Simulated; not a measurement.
# Timings for AlNOCl: r²SCAN, CCSD(T) and more

AlNOCl (SMILES [N-]=[O+][Al][Cl]) has 4 atoms, and is taken here as neutral and with spin multiplicity 2. A run at the CCSD(T)/def2-SVP level (64 basis functions) finished in 5.7 s, on 1 thread of an Intel Xeon 6975P-C (Granite Rapids). Every run below took under a minute.

Neighbour distances: Al–Cl 2.11 Å, Al–O 1.79 Å, N–O 1.25 Å. Single points, computed with an electronic-structure code. Settings: unrestricted. Each one ran with 1 thread of an Intel Xeon 6975P-C (Granite Rapids).

| Method | Basis | Energy (hartree) | Correlation energy (hartree) | Wall time | Notes |
| --- | --- | --- | --- | --- | --- |
| MP2 | def2-TZVPP (146 functions) | −831.41522 | −0.59930 | 13 s | 12 frozen orbitals |
| CCSD(T) | def2-SVP (64 functions) | −830.90927 | −0.49693 | 5.7 s | 12 frozen orbitals |

No cost ratio is given, since the runs differ in settings. ⟨S²⟩ of the unrestricted determinant reaches 1.75, against 0.75 for a pure spin state.

Another geometry was used too. Neighbour distances: Al–Cl 2.03 Å, Al–O 1.74 Å, N–O 1.23 Å. Single point, run with an electronic-structure code. Settings: def2-SVP (64 functions); unrestricted; no search from other starts. r²SCAN-D4 took 1.4 s on 1 thread of an Intel Xeon 6975P-C (Granite Rapids). Result: energy −832.12234 hartree.

⟨S²⟩ of the unrestricted determinant reaches 1.57, against 0.75 for a pure spin state.

The CCSD(T)/def2-SVP run was launched with `dft run input.yaml --threads 1 --pin off --max-ram 2610MiB --events-out events.jsonl --progress --plain --runs-dir runs`.

Each time is the wall time of a single run on a shared host, where other jobs can slow it. The program was a development build of December 2026, and later builds may differ in speed. Unless noted, its times include a search for a lower state from other starts. The results hold for the settings shown, and need not be converged.
